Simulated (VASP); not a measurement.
# The cost of calculations on LaPt2

The system is a crystal of composition LaPt2. A relaxation of cell and atoms at the r²SCAN level (6 atoms, 5×5×5 k mesh) took 8.6 min in VASP, with 1 MPI rank on an Intel Xeon 6975P-C (Granite Rapids). Every run below took under ten minutes.

Starting cell: 6 atoms, space group Fd-3m, edges of 5.497 Å, angles of 60°, 19.58 Å³ per atom. Relaxations of cell and atoms, computed with VASP 6.6.1. Settings: no spin polarisation.

| Method | Basis | k mesh | Relaxed volume (Å³/atom) | Gap (eV) | Wall time | Hardware |
| --- | --- | --- | --- | --- | --- | --- |
| PBEsol | PAW (La, Pt), 500 eV | 6×6×6 | 19.32 | none | 9.1 min | 1 MPI rank, Intel Xeon Platinum 8259CL (Cascade Lake) |
| r²SCAN | PAW (La, Pt), 600 eV | 5×5×5 | 19.95 | none | 8.6 min | 1 MPI rank, Intel Xeon 6975P-C (Granite Rapids) |

No ratio is drawn from the two times, since the runs differ in hardware and settings. The time of r²SCAN includes a first step with PBE, which took 62 s.

Each step of the r²SCAN run was launched with `mpirun -np 1 vasp_std > vasp.out`.

Times are wall-clock times, each measured once on a shared host, where other jobs can slow it. The results hold for the settings shown, and need not be converged.
